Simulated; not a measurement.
What HF and r²SCAN cost for C3H6Al

C3H6Al (SMILES CC=[C][AlH2]) has 10 atoms, and is taken here as neutral and with spin multiplicity 2. A run at the r²SCAN-D4/def2-SVP level (90 basis functions) needed 3.3 s, on 2 threads of an Arm Neoverse V1. Every run below took under ten seconds.

Neighbour distances: Al–C 1.92 Å, C–C 1.31 to 1.51 Å, Al–H 1.55 Å, C–H 1.09 Å. Single points, run with an electronic-structure code. Settings: unrestricted. Each run used 2 threads of an Arm Neoverse V1.

Method     Basis                    Energy (hartree)  Wall time  Notes
r²SCAN-D4  def2-SVP (90 functions)  −359.98867        3.3 s      no search from other starts
HF         STO-3G (30 functions)    −354.63087        0.16 s

No ratio is drawn from the two times, since the runs differ in settings. ⟨S²⟩ of the unrestricted determinant reaches 1.12, against 0.75 for a pure spin state.

The r²SCAN-D4/def2-SVP run was launched with:
    dft run input.yaml --threads 2 --pin off --max-ram 4350MiB --events-out events.jsonl --progress --plain --runs-dir runs

Times are wall-clock times, each measured once on a shared host, where other jobs can slow it. The times of the program are those of a development build of December 2026. Unless noted, its times include a search for a lower state from other starts. The results hold for the settings shown, and need not be converged.
